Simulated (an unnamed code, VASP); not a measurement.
# Timings for CaMg3S4: HSE06

The system is a periodic cell of composition CaMg3S4. A run at the HSE06 level (64 atoms, 1×1×1 k mesh) finished in 13 min in VASP, on one NVIDIA H100 GPU and 4 MPI ranks on an AMD EPYC 7R13 (Zen 3).

Cell: 64 atoms, space group P1, edges of 10.627 Å, angles of 90°, 18.75 Å³ per atom. Single point with forces and stress, computed with VASP 6.6.1. Settings: plane waves to 520 eV with PAW (Ca_sv, Mg, S); a 1×1×1 k mesh; no spin polarisation. HSE06 (PRECFOCK = Fast) took 13 min on one NVIDIA H100 GPU and 4 MPI ranks on an AMD EPYC 7R13 (Zen 3). Result: gap 3.60 eV, pressure 1.1 GPa, largest force 0.124 eV/Å.

The time of HSE06 includes a first step with PBE, which took 5.7 min. A busy host probably lengthened the run of HSE06.

Starting cell: 64 atoms, space group P1, edges of 10.590 Å, angles of 90°, 18.55 Å³ per atom. Relaxation of the atoms and part of the cell, computed with the unnamed code. Further output: populations. Settings: plane waves to 420 eV with PAW; a 1×1×1 shifted k mesh; no spin polarisation; PBEsol. Result: relaxed volume 18.75 Å³/atom, gap 3.80 eV.

Each step of the HSE06 run was launched with `mpirun -np 4 vasp_gam > vasp.out`.

Each time is the wall time of a single run on a shared host, where other jobs can slow it. Other jobs may have used the GPU too. The unnamed code was a development build of December 2026. Gaps are read on the k mesh, which can miss the band edges. The results hold for the settings shown, and need not be converged.
